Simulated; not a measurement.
# The cost of calculations on ZrNH3ClF3

ZrNH3ClF3 has 9 atoms, and is taken here as neutral and with spin multiplicity 1. A geometry optimisation at the B3LYP-D4/def2-SVP level (120 basis functions) needed 23 s, on 4 threads of an Arm Neoverse V2. Every run below took under a minute.

Neighbour distances at the start: Zr–Cl 2.36 Å, Zr–F 1.90 to 1.95 Å, N–H 1.02 to 1.04 Å. No bond of normal length joins ZrClF3 and NH3, which come within 2.13 Å. Geometry optimisation, computed with an electronic-structure code. Settings: def2-SVP (120 functions); core potential. B3LYP-D4 took 23 s on 4 threads of an Arm Neoverse V2. Result: energy −863.33704 hartree, dipole 5.68 D.

Neighbour distances at the start: Zr–Cl 2.48 Å, Zr–F 1.89 Å, N–H 1.02 to 1.04 Å. No bond of normal length joins ZrClF3 and NH3, which come within 2.58 Å. Geometry optimisation, computed with an electronic-structure code. Settings: def2-SVP (120 functions); core potential. r²SCAN took 32 s on 4 threads of an AMD EPYC 9R45 (Zen 5). Result: energy −863.14041 hartree, dipole 5.69 D.

The B3LYP-D4 run was launched with `dft run input.yaml --threads 4 --pin off --max-ram 5120MiB --backend cpu --events-out ev --progress --plain --runs-dir out`.

Times are wall-clock times, each measured once on a shared host, where other jobs can slow it. The program was a development build of December 2026, and later builds may differ in speed. Unless noted, its times include a search for a lower state from other starts. The results hold for the settings shown, and need not be converged.
